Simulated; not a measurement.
# C3H4BN: results and run times by method

C3H4BN (SMILES BC=CC#N) has 9 atoms, and is taken here as neutral and with spin multiplicity 1. A run at the CCSD(T)/def2-SVP level (90 basis functions) finished in 2.7 s, on 2 threads of an Intel Xeon 6975P-C (Granite Rapids). Every run below took under ten seconds.

Neighbour distances include: C–N 1.16 Å, C–C 1.36 to 1.43 Å, B–C 1.55 Å, C–H 1.10 Å. Single points, run with an electronic-structure code. Hardware for each run: 2 threads of an Intel Xeon 6975P-C (Granite Rapids).
- MP2 (def2-TZVPP, 211 functions; 5 frozen orbitals): 2.5 s; energy −195.83742 hartree, correlation energy −0.74906 hartree
- CCSD(T) (def2-SVP, 90 functions; 5 frozen orbitals): 2.7 s; energy −195.55053 hartree, correlation energy −0.68291 hartree

No ratio is drawn from the two times, since the runs differ in settings.

Another geometry was used too. Neighbour distances include: C–N 1.15 Å, C–C 1.35 to 1.41 Å, B–C 1.55 Å, C–H 1.08 to 1.09 Å. Single point, run with an electronic-structure code. Settings: def2-SVP (90 functions); no search from other starts. r²SCAN-D4 took 0.66 s on 2 threads of an Intel Xeon 6975P-C (Granite Rapids). Result: energy −195.98698 hartree, HOMO–LUMO gap 4.01 eV.

The CCSD(T)/def2-SVP run was launched with `dft run input.yaml --threads 2 --pin off --max-ram 5220MiB --events-out events.jsonl --progress --plain --runs-dir runs`.

Each time is the wall time of a single run on a shared host, where other jobs can slow it. The program was a development build of December 2026, and later builds may differ in speed. Unless noted, its times include a search for a lower state from other starts. The results hold for the settings shown, and need not be converged.
